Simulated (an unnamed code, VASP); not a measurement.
# How long does r²SCAN take for PdGeS3?

The system is a crystal of composition PdGeS3. A relaxation of cell and atoms at the r²SCAN+rVV10 level (10 atoms, 4×4×4 k mesh) needed 84 s in the unnamed code, on 4 threads of an Arm Neoverse V2.

Starting cell: 10 atoms, space group R-3, edges of 6.631 Å, angles of 55.1°, 18.29 Å³ per atom. Relaxation of cell and atoms, computed with the unnamed code. Further output: fields on a grid. Settings: plane waves to 500 eV with PAW; a 4×4×4 k mesh; no spin polarisation. r²SCAN+rVV10 took 84 s on 4 threads of an Arm Neoverse V2. Result: relaxed volume 18.43 Å³/atom, no gap.

The cell is the same as at the start above. Single point with forces and stress, run with VASP 6.6.1. Settings: plane waves to 500 eV with PAW (Ge_d, Pd, S); a 4×4×4 k mesh; no spin polarisation; PBEsol. Result: no gap, pressure −0.1 GPa, largest force 0.014 eV/Å.

The r²SCAN+rVV10 run was launched with `dft run input.yaml --threads 4 --pin off --max-ram 4608MiB --backend cpu --events-out ev --progress --plain --runs-dir out`.

Each time is the wall time of a single run on a shared host, where other jobs can slow it. The unnamed code was a development build of December 2026, and later builds may differ in speed. Results belong to these settings; their convergence is not shown here.
